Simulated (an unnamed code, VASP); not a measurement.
# What r²SCAN cost for Nb2SnAs4

The system is a crystal of composition Nb2SnAs4. A relaxation of cell and atoms at the r²SCAN+rVV10 level (7 atoms, 4×4×4 k mesh) took 1.9 min in the unnamed code, on 4 threads of an Arm Neoverse V1.

Starting cell: 7 atoms, space group P-42m, edges of 5.616, 5.616 and 5.221 Å, angles of 90°, 23.53 Å³ per atom. Relaxation of cell and atoms, run with the unnamed code. Further output: fields on a grid. Settings: plane waves to 500 eV with PAW; a 4×4×4 k mesh; no spin polarisation. r²SCAN+rVV10 took 1.9 min on 4 threads of an Arm Neoverse V1. Result: relaxed volume 25.54 Å³/atom, no gap.

The cell is the same as at the start above. Single point with forces and stress, computed with VASP 6.6.1. Settings: plane waves to 520 eV with PAW (As, Nb_sv, Sn_d); a 4×4×4 k mesh; no spin polarisation; PBEsol. Result: no gap, pressure 0.0 GPa, largest force 0.015 eV/Å.

The r²SCAN+rVV10 run was launched with `dft run input.yaml --threads 4 --pin off --max-ram 4608MiB --backend cpu --events-out ev --progress --plain --runs-dir out`.

Each time is the wall time of a single run on a host shared with other jobs, which makes it rough. The times of the unnamed code are those of a development build of December 2026. Results belong to these settings; their convergence is not shown here.
